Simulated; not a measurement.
What PBE and HSE06 cost for Si47C47P

The system is a supercell of composition Si47C47P with a charge of +1 per cell. A run at the HSE06 level (95 atoms, 1×1×1 shifted k mesh) needed 50 s, on 8 threads of an AMD EPYC 9R45 (Zen 5), building on an earlier run. Every run below took under a minute.

Cell: 95 atoms, edges of 10.718, 10.718 and 10.129 Å, angles of 90°, 90° and 120°, 10.61 Å³ per atom. Single points with forces, computed with an electronic-structure code. Settings: a 1×1×1 shifted k mesh; no spin polarisation. Each run used 8 threads of an AMD EPYC 9R45 (Zen 5).

Method  Basis                         Gap (eV)  Largest force (eV/Å)  Wall time  Notes
PBE     PAW (an earlier set), 420 eV  1.08      0.027                 3.5 s      started from an earlier run
r²SCAN  PAW (an earlier set), 500 eV  1.26      0.250                 5.7 s
HSE06   PAW (an earlier set), 420 eV  1.80      0.336                 50 s       started from an earlier run; also populations and analysis of states

No ratio to PBE is drawn for r²SCAN or HSE06, since the runs differ in settings. From PBE to HSE06 the gap goes from 1.08 to 1.80 eV.

The HSE06 run was launched with:
    dft run input.yaml --threads 8 --pin off --max-ram 19783MiB --backend cpu --events-out ev --progress --plain --runs-dir out

Times are wall-clock times, each measured once on a host shared with other jobs, which makes it rough. The times of the program are those of a development build of December 2026. Gaps lie between the cell's highest filled and lowest empty level on the k mesh. Results belong to these settings; their convergence is not shown here.
